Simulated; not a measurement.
# What PBEsol and HSE06 cost for Mg65Si32

The system is a supercell of composition Mg65Si32 with a charge of +1 per cell. A run at the HSE06 level (97 atoms, 1×1×1 shifted k mesh) took 77 s, on one NVIDIA GB200 GPU and 8 threads of an Arm Neoverse V2. Every run below took under five minutes.

Cell: 97 atoms, edges of 12.649 Å, angles of 90°, 20.87 Å³ per atom. Single point with forces, populations and analysis of states, run with an electronic-structure code. Settings: plane waves to 420 eV with PAW; a 1×1×1 shifted k mesh; spin-polarised; symmetry off. HSE06 took 77 s on one NVIDIA GB200 GPU and 8 threads of an Arm Neoverse V2. Result: largest force 0.044 eV/Å.

At one k point in this cell, the results of HSE06 may be off.

Starting cell: 97 atoms, edges of 12.649 Å, angles of 90°, 20.87 Å³ per atom. Its atoms' positions may differ from those above. Relaxation of the atoms, run with an electronic-structure code. Further output: populations. Settings: plane waves to 420 eV with PAW; a 1×1×1 shifted k mesh; spin-polarised; symmetry off. PBEsol took 10 s on one NVIDIA GB200 GPU and 8 threads of an Arm Neoverse V2. Result: gap 0.09 eV, net moment 0.98 μB.

The HSE06 run was launched with `dft run in.yaml --threads 8 --pin off --max-ram 118750MiB --runs-dir r --events-out ev --progress --plain --backend cuda --devices 0, --max-vram 170GiB`.

Times are wall-clock times, each measured once on a host shared with other jobs, which makes it rough. Other jobs may have used the GPU too. The times of the program are those of a development build of December 2026. With spin, its times can include a search for a lower state. Gaps lie between the cell's highest filled and lowest empty level on the k mesh. Results belong to these settings; their convergence is not shown here.
